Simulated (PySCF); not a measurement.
# C6H9NO: results and run times by method

C6H9NO (SMILES C#CCC(C)C(N)=O) has 17 atoms, and is taken here as neutral and with spin multiplicity 1. An NMR calculation at the PBE0/pcSseg-1 level (181 basis functions) needed 26 s in PySCF, on 1 thread of an Arm Neoverse V1. Every run below took under a minute.

Neighbour distances include: C–O 1.21 Å, C–N 1.36 Å, C–C 1.20 to 1.54 Å, N–H 1.01 Å. NMR calculations with field gradients, computed with PySCF 2.14.0 (with in-house routines). Settings: pcSseg-1 (181 functions); density fitting. Each one ran with 1 thread of an Arm Neoverse V1.
- BHandHLYP (continuum solvent, dimethylsulfoxide): 25 s; mean C shielding 113.2 ppm, mean H shielding 29.19 ppm, HOMO–LUMO gap 10.65 eV
- PBE0: 26 s; mean C shielding 114.9 ppm, mean H shielding 29.28 ppm, HOMO–LUMO gap 7.96 eV

No cost ratio is given, since the runs differ in settings.

Times are wall-clock times, each measured once on a shared host, where other jobs can slow it. Results belong to these settings; their convergence is not shown here.
